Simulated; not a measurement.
# What PBE and RPA@PBE cost for C28H12CoN4

C28H12CoN4 has 45 atoms, and is taken here as neutral and with spin multiplicity 4, which need not be its ground state. A run at the RPA@PBE/def2-SVP level (539 basis functions) needed 21 s, on one NVIDIA H100 GPU and 2 threads of an AMD EPYC 7R13 (Zen 3), building on an earlier run. Every run below took under a minute.

Neighbour distances: Co–N 2.04 Å, C–N 1.38 Å, C–C 1.23 to 1.44 Å, C–H 1.08 to 1.10 Å. Single points, run with an electronic-structure code. Settings: unrestricted; no search from other starts. Each one ran with one NVIDIA H100 GPU and 2 threads of an AMD EPYC 7R13 (Zen 3).

| Method | Basis | Energy (hartree) | Correlation energy (hartree) | Wall time | Notes |
| --- | --- | --- | --- | --- | --- |
| PBE-D4 | def2-SVP (539 functions) | −2673.00770 | – | 11 s | density fitting; started from an earlier run |
| r²SCAN-D4 | def2-SVP (539 functions) | −2674.01570 | – | 22 s | density fitting; started from an earlier run |
| HF | STO-3G (190 functions) | −2635.64584 | – | 13 s |  |
| B3LYP-D4 | def2-SVP (539 functions) | −2674.87290 | – | 27 s | density fitting; started from an earlier run |
| BHLYP-D4 | def2-SVP (539 functions) | −2673.96722 | – | 21 s | density fitting; started from an earlier run |
| PBE0-D4 | def2-SVP (539 functions) | −2673.06030 | – | 18 s | density fitting; started from an earlier run |
| MP2 | def2-SVP (539 functions) | −2669.54567 | −4.33659 | 30 s | 37 frozen orbitals; started from an earlier run |
| RPA@PBE | def2-SVP (539 functions) | −2671.71304 | −6.88469 | 21 s | 37 frozen orbitals; started from an earlier run |

No ratio to PBE-D4/def2-SVP is drawn for the higher levels, because of different settings or a start from an earlier run. ⟨S²⟩ of the unrestricted determinant reaches 8.73, against 3.75 for a pure spin state.

The RPA@PBE/def2-SVP run was launched with `dft run in.yaml --threads 2 --pin off --events-out ev --progress --plain --max-ram 32768MiB --backend cuda --devices 0, --max-vram 18GiB`.

Times are wall-clock times, each measured once on a shared host, where other jobs can slow it. Other jobs may have used the GPU too. The program was a development build of December 2026, and later builds may differ in speed. Results belong to these settings; their convergence is not shown here.
